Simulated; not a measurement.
How long does r²SCAN take for CH5AlGe?

CH5AlGe has 8 atoms, and is taken here as neutral and with spin multiplicity 3, which need not be its ground state. A run at the r²SCAN-D4/def2-SVP level (89 basis functions) needed 1.3 s, on 2 threads of an Intel Xeon 6975P-C (Granite Rapids). Every run below took under ten seconds.

Neighbour distances include: Al–Ge 2.56 Å, Ge–C 2.08 Å, Al–C 2.08 Å, Al–H 1.56 to 1.72 Å. Single points, computed with an electronic-structure code. Settings: unrestricted. Each run used 2 threads of an Intel Xeon 6975P-C (Granite Rapids).

Method     Basis                    Energy (hartree)  Wall time  Notes
r²SCAN-D4  def2-SVP (89 functions)  −2360.00884       1.3 s      no search from other starts
HF         STO-3G (37 functions)    −2330.93133       0.18 s

No cost ratio is given, since the runs differ in settings.

The r²SCAN-D4/def2-SVP run was launched with:
    dft run input.yaml --threads 2 --pin off --max-ram 4350MiB --events-out events.jsonl --progress --plain --runs-dir runs

Each time is the wall time of a single run on a host shared with other jobs, which makes it rough. The times of the program are those of a development build of December 2026. Unless noted, its times include a search for a lower state from other starts. Results belong to these settings; their convergence is not shown here.
